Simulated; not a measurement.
# BSiH3F2: results and run times by method

BSiH3F2 has 7 atoms, and is taken here with a charge of −1 and with spin multiplicity 2. A run at the PBE0/def2-TZVPD level (187 basis functions) took 19 s, on 1 thread of an Intel Xeon at 2.5 GHz (Skylake/Cascade Lake). Every run below took under a minute.

Neighbour distances: B–Si 2.03 Å, B–F 1.32 Å, Si–H 1.49 to 1.50 Å. Single point, run with an electronic-structure code. Settings: def2-TZVPD (187 functions); unrestricted; no search from other starts. PBE0 took 19 s on 1 thread of an Intel Xeon at 2.5 GHz (Skylake/Cascade Lake). Result: energy −515.66980 hartree.

Another geometry was used too. Neighbour distances: B–Si 2.03 Å, B–F 1.32 Å, Si–H 1.48 to 1.49 Å. Single point, run with an electronic-structure code. Settings: cc-pVTZ-DK (166 functions); unrestricted. SVWN5 took 2.1 s on 4 threads of an Arm Neoverse N1. Result: energy −514.06369 hartree.

The PBE0/def2-TZVPD run was launched with `dft run input.yaml --threads 1 --pin off --max-ram 2610MiB --events-out events.jsonl --progress --plain --runs-dir runs`.

Each time is the wall time of a single run on a shared host, where other jobs can slow it. The program was a development build of December 2026, and later builds may differ in speed. Unless noted, its times include a search for a lower state from other starts. The results hold for the settings shown, and need not be converged.
